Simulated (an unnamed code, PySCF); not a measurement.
# C6H9PS: results and run times by method

C6H9PS (SMILES CC(C)c1pccs1) has 17 atoms, and is taken here as neutral and with spin multiplicity 1. A run at the CCSD(T)/def2-SVP level (165 basis functions) took 64 s in the unnamed code, on 4 threads of an Arm Neoverse V1.

Neighbour distances: C–S 1.73 to 1.74 Å, C–P 1.74 to 1.78 Å, C–C 1.38 to 1.54 Å, C–H 1.10 to 1.11 Å. Single points, computed with the unnamed code. Each one ran with 4 threads of an Arm Neoverse V1.
- MP2 (def2-TZVPP, 396 functions; 16 frozen orbitals): 20 s; energy −972.13150 hartree, correlation energy −1.33409 hartree
- CCSD(T) (def2-SVP, 165 functions; 16 frozen orbitals): 64 s; energy −971.48685 hartree, correlation energy −1.20038 hartree

No ratio is drawn from the two times, since the runs differ in settings.

Another geometry was used too. Neighbour distances: C–S 1.71 to 1.73 Å, C–P 1.71 to 1.77 Å, C–C 1.35 to 1.53 Å, C–H 1.08 to 1.10 Å. NMR calculation with field gradients, computed with PySCF 2.14.0 (with in-house routines). Settings: pcSseg-1 (195 functions); density fitting; PBE0. Result: mean C shielding 85.8 ppm, mean H shielding 28.53 ppm, HOMO–LUMO gap 5.52 eV.

Neighbour distances: C–S 1.71 to 1.73 Å, C–P 1.71 to 1.77 Å, C–C 1.35 to 1.53 Å, C–H 1.08 to 1.10 Å. Single point, run with the unnamed code. Settings: def2-SVP (165 functions); no search from other starts. r²SCAN-D4 took 3.3 s on 4 threads of an Arm Neoverse V1. Result: energy −973.00411 hartree.

The CCSD(T)/def2-SVP run was launched with `dft run input.yaml --threads 4 --pin off --max-ram 7830MiB --events-out events.jsonl --progress --plain --runs-dir runs`.

Each time is the wall time of a single run on a host shared with other jobs, which makes it rough. The times of the unnamed code are those of a development build of December 2026. Unless noted, its times include a search for a lower state from other starts. The results hold for the settings shown, and need not be converged.
